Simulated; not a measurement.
How long does RPA@PBE take for MoCu4?

MoCu4 has 5 atoms, and is taken here with a charge of −1 and with spin multiplicity 2. A run at the RPA@PBE/def2-TZVPD level (232 basis functions) took 26 s, on 4 threads of an Arm Neoverse V2, building on an earlier run. Every run below took under five minutes.

Neighbour distances: Mo–Cu 2.49 to 2.59 Å, Cu–Cu 2.42 to 2.46 Å. Single points, run with an electronic-structure code. Settings: unrestricted; no search from other starts. Each one ran with 4 threads of an Arm Neoverse V2.

Method      Basis                       Energy (hartree)  Correlation energy (hartree)  Wall time  Notes
PBE-D4      def2-TZVPD (232 functions)  −6629.44701       –                             28 s       core potential; started from an earlier run; also forces
r²SCAN-D4   def2-TZVPD (232 functions)  −6630.34394       –                             87 s       core potential; started from an earlier run
HF          STO-3G (99 functions)       −10418.08304      –                             40 s
B3LYP-D4    def2-TZVPD (232 functions)  −6630.56843       –                             42 s       core potential; started from an earlier run
PBE0-D4     def2-TZVPD (232 functions)  −6629.34320       –                             36 s       core potential; started from an earlier run
r²SCAN0-D4  def2-TZVPD (232 functions)  −6630.04642       –                             1.8 min    core potential; started from an earlier run
MP2         def2-TZVPD (232 functions)  −6625.35849       −2.13503                      62 s       36 frozen orbitals; core potential; started from an earlier run
RPA@PBE     def2-TZVPD (232 functions)  −6625.74149       −2.84651                      26 s       36 frozen orbitals; core potential; started from an earlier run

No ratio to PBE-D4/def2-TZVPD is drawn for the higher levels, since the runs differ in settings. The highest filled level lies above zero in at least one run, where the extra charge is then held only by the finite basis. ⟨S²⟩ of the unrestricted determinant reaches 8.98, against 0.75 for a pure spin state.

The RPA@PBE/def2-TZVPD run was launched with:
    dft run in.yaml --threads 4 --pin off --events-out ev --progress --plain --max-ram 4787MiB

Times are wall-clock times, each measured once on a host shared with other jobs, which makes it rough. The times of the program are those of a development build of December 2026. The results hold for the settings shown, and need not be converged.
